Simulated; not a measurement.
# Timings for CH8SeSi2: LDA, CCSD(T) and more

CH8SeSi2 (SMILES [SiH3]C[SiH2][SeH]) has 12 atoms, and is taken here as neutral and with spin multiplicity 1. A run at the CCSD(T)/def2-TZVPP level (275 basis functions) took 2.0 min, on 4 threads of an Intel Xeon Platinum 8581C (Emerald Rapids). Every run below took under five minutes.

Neighbour distances include: Si–Se 2.28 Å, Si–C 1.87 to 1.88 Å, Se–H 1.47 Å, Si–H 1.48 to 1.49 Å. Single points, run with an electronic-structure code. Each one ran with 4 threads of an Intel Xeon Platinum 8581C (Emerald Rapids).

| Method | Basis | Energy (hartree) | Correlation energy (hartree) | HOMO–LUMO gap (eV) | Dipole (D) | Wall time | Notes |
| --- | --- | --- | --- | --- | --- | --- | --- |
| LDA | def2-TZVPP (275 functions) | −3017.34783 | – | 5.06 | – | 1.1 s |  |
| BLYP-D4 | def2-TZVPP (275 functions) | −3023.53470 | – | 4.99 | – | 1.6 s |  |
| B97M-V | def2-TZVPP (275 functions) | −3022.93938 | – | 5.62 | – | 5.5 s |  |
| r²SCAN-D4 | def2-TZVPP (275 functions) | −3023.43415 | – | 5.71 | 1.71 | 3.4 s | also forces |
| CAM-B3LYP-D4 | def2-TZVPP (275 functions) | −3023.64028 | – | 9.32 | – | 3.6 s |  |
| HSE06-D4 | def2-TZVPP (275 functions) | −3022.93588 | – | 6.34 | – | 3.4 s |  |
| PBE0-D4 | def2-TZVPP (275 functions) | −3022.94995 | – | 7.11 | – | 2.8 s |  |
| B2PLYP | def2-TZVPP (275 functions) | −3022.85616 | – | – | – | 4.9 s | 20 frozen orbitals |
| MP2 | def2-QZVPP (526 functions) | −3021.41914 | −1.04334 | – | – | 23 s | 20 frozen orbitals |
| RPA@PBE | def2-TZVPP (275 functions) | −3021.48272 | −1.23621 | – | – | 4.3 s | 20 frozen orbitals |
| CCSD(T) | def2-TZVPP (275 functions) | −3021.10376 | −0.79533 | – | – | 2.0 min | 20 frozen orbitals |

On like hardware and at like settings, B2PLYP/def2-TZVPP took about 4.3 times as long as LDA/def2-TZVPP, RPA@PBE/def2-TZVPP about 3.7 times and CCSD(T)/def2-TZVPP about 100 times. No ratio to LDA/def2-TZVPP is drawn for r²SCAN-D4/def2-TZVPP or MP2/def2-QZVPP, since the runs differ in settings.

The CCSD(T)/def2-TZVPP run was launched with `dft run in.yaml --threads 4 --pin off --events-out ev --progress --plain --max-ram 10444MiB`.

Each time is the wall time of a single run on a host shared with other jobs, which makes it rough. The times of the program are those of a development build of December 2026. Unless noted, its times include a search for a lower state from other starts. The results hold for the settings shown, and need not be converged.
